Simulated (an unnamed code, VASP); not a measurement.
# Timings for GaSi22O48: PBE, HSE06 and more

The system is a supercell of composition GaSi22O48 with a charge of −4 per cell. A run at the HSE06 level (71 atoms, 1×1×1 k mesh) took 74 s in the unnamed code, on 8 threads of an Intel Xeon 6975P-C (Granite Rapids).

Cell: 71 atoms, edges of 10.042, 10.042 and 11.019 Å, angles of 90°, 90° and 120°, 13.55 Å³ per atom. Single points with forces, run with the unnamed code. Settings: spin-polarised; total moment held. Each one ran with 8 threads of an Intel Xeon 6975P-C (Granite Rapids).

| Method | Basis | k mesh | Gap (eV) | Largest force (eV/Å) | Net moment (μB) | Wall time |
| --- | --- | --- | --- | --- | --- | --- |
| PBE | PAW (an earlier set), 420 eV | 1×1×1 shifted | 1.25 | 0.029 | 1.00 | 10 s |
| r²SCAN | PAW (an earlier set), 500 eV | 1×1×1 | 2.17 | 0.767 | 1.00 | 11 s |
| HSE06 | PAW (an earlier set), 420 eV | 1×1×1 | 3.55 | 1.156 | 1.00 | 74 s |

No ratio to PBE is drawn for r²SCAN or HSE06, since the runs differ in settings.

The cell is the same as above. Single points with forces, stress and populations, computed with VASP 6.6.1. Settings: a 1×1×1 k mesh; spin-polarised; total moment held.

| Method | Basis | Largest force (eV/Å) | Net moment (μB) | Hardware | Notes |
| --- | --- | --- | --- | --- | --- |
| PBE | PAW (Ga_d, O, Si), 520 eV | 0.162 | 1.00 | 1 MPI rank, Intel Xeon |  |
| r²SCAN | PAW (Ga_d, O, Si), 580 eV | 0.621 | 1.00 | 1 × NVIDIA H100 + 4 MPI ranks, AMD EPYC 7R13 (Zen 3) | also fields on a grid |

The HSE06 run was launched with `dft run input.yaml --threads 8 --pin off --max-ram 19783MiB --backend cpu --events-out ev --progress --plain --runs-dir out`.

Each time is the wall time of a single run on a host shared with other jobs, which makes it rough. The unnamed code was a development build of December 2026, and later builds may differ in speed. With spin, its times can include a search for a lower state. Gaps lie between the cell's highest filled and lowest empty level on the k mesh. The 1×1×1 mesh is coarse, and a denser one would cost more. Results belong to these settings; their convergence is not shown here.
